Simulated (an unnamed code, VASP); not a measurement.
# SnSiO4: results and run times by method

The system is a crystal of composition SnSiO4. A relaxation of cell and atoms at the r²SCAN+rVV10 level (6 atoms, 8×8×6 k mesh) finished in 23 min in VASP, with 1 MPI rank on an Intel Xeon.

Starting cell: 6 atoms, space group P4/mmm, edges of 3.403, 3.403 and 4.880 Å, angles of 90°, 9.42 Å³ per atom. Relaxation of cell and atoms, computed with VASP 6.6.1. Settings: plane waves to 660 eV with PAW (O, Si, Sn_d); an 8×8×6 k mesh; no spin polarisation. r²SCAN+rVV10 took 23 min with 1 MPI rank on an Intel Xeon. Result: relaxed volume 9.31 Å³/atom, gap 1.04 eV.

The time of r²SCAN+rVV10 includes a first relaxation with PBE, which took 3.9 min.

Starting cell: 6 atoms, space group P4/mmm, edges of 3.747, 3.747 and 5.392 Å, angles of 90°, 12.61 Å³ per atom. Relaxation of cell and atoms, run with the unnamed code. Further output: fields on a grid. Settings: plane waves to 420 eV with PAW; a 6×6×4 k mesh; no spin polarisation. PBEsol result: relaxed volume 9.42 Å³/atom, gap 0.32 eV.

Each step of the r²SCAN+rVV10 run was launched with `mpirun -np 1 vasp_std > vasp.out`.

Each time is the wall time of a single run on a shared host, where other jobs can slow it. Gaps are read on the k mesh, which can miss the band edges. The results hold for the settings shown, and need not be converged.
